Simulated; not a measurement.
# The cost of calculations on CH5NSSi

CH5NSSi (SMILES N[SiH]1CS1) has 9 atoms, and is taken here as neutral and with spin multiplicity 1. A run at the CCSD(T)/def2-TZVPP level (216 basis functions) finished in 89 s, on 2 threads of an Arm Neoverse V1. Every run below took under five minutes.

Neighbour distances include: Si–S 2.09 Å, C–S 1.88 Å, Si–N 1.70 Å, Si–C 1.83 Å. Single points, computed with an electronic-structure code. Each one ran with 2 threads of an Arm Neoverse V1.

| Method | Basis | Energy (hartree) | Correlation energy (hartree) | HOMO–LUMO gap (eV) | Dipole (D) | Wall time | Notes |
| --- | --- | --- | --- | --- | --- | --- | --- |
| LDA | def2-TZVPP (216 functions) | −780.29108 | – | 4.95 | – | 1.6 s |  |
| BLYP-D4 | def2-TZVPP (216 functions) | −783.61727 | – | 4.92 | – | 3.1 s |  |
| B97M-V | def2-TZVPP (216 functions) | −783.46932 | – | 5.59 | – | 14 s |  |
| r²SCAN-D4 | def2-TZVPP (216 functions) | −783.54499 | – | 5.57 | 2.55 | 7.5 s | also forces |
| HSE06-D4 | def2-TZVPP (216 functions) | −783.26459 | – | 6.39 | – | 4.2 s |  |
| LC-ωPBE | def2-TZVPP (216 functions) | −783.38475 | – | 12.05 | – | 3.5 s |  |
| PBE0-D4 | def2-TZVPP (216 functions) | −783.28421 | – | 7.16 | – | 4.1 s |  |
| PBE-QIDH | def2-TZVPP (216 functions) | −783.09420 | – | – | – | 7.0 s | 12 frozen orbitals |
| MP2 | def2-QZVPP (404 functions) | −782.54009 | −0.72669 | – | – | 26 s | 12 frozen orbitals |
| RPA@PBE | def2-TZVPP (216 functions) | −782.86567 | −1.12518 | – | – | 6.0 s | 12 frozen orbitals |
| CCSD(T) | def2-TZVPP (216 functions) | −782.53488 | −0.74646 | – | – | 89 s | 12 frozen orbitals |

With matching settings and hardware, PBE-QIDH/def2-TZVPP took about 4.2 times as long as LDA/def2-TZVPP, RPA@PBE/def2-TZVPP about 3.6 times and CCSD(T)/def2-TZVPP about 54 times. No ratio to LDA/def2-TZVPP is drawn for r²SCAN-D4/def2-TZVPP or MP2/def2-QZVPP, since the runs differ in settings.

The CCSD(T)/def2-TZVPP run was launched with `dft run in.yaml --threads 2 --pin off --events-out ev --progress --plain --max-ram 4352MiB`.

Times are wall-clock times, each measured once on a host shared with other jobs, which makes it rough. The times of the program are those of a development build of December 2026. Unless noted, its times include a search for a lower state from other starts. Results belong to these settings; their convergence is not shown here.
